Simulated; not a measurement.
# CH5AlOSi at 2 levels of theory: results, times and hardware

CH5AlOSi has 9 atoms, and is taken here as neutral and with spin multiplicity 1. A run at the r²SCAN-D4/def2-SVP level (89 basis functions) finished in 1.6 s, on 2 threads of an Arm Neoverse V1. Every run below took under ten seconds.

Neighbour distances include: Al–Si 2.50 Å, Si–O 1.60 Å, Al–C 2.05 Å, C–O 1.45 Å. Single points, run with an electronic-structure code. Each one ran with 2 threads of an Arm Neoverse V1.

| Method | Basis | Energy (hartree) | Wall time | Notes |
| --- | --- | --- | --- | --- |
| r²SCAN-D4 | def2-SVP (89 functions) | −647.82458 | 1.6 s | no search from other starts |
| HF | STO-3G (33 functions) | −638.72957 | 0.12 s |  |

No cost ratio is given, since the runs differ in settings.

The r²SCAN-D4/def2-SVP run was launched with `dft run input.yaml --threads 2 --pin off --max-ram 4350MiB --events-out events.jsonl --progress --plain --runs-dir runs`.

Times are wall-clock times, each measured once on a host shared with other jobs, which makes it rough. The times of the program are those of a development build of December 2026. Unless noted, its times include a search for a lower state from other starts. The results hold for the settings shown, and need not be converged.
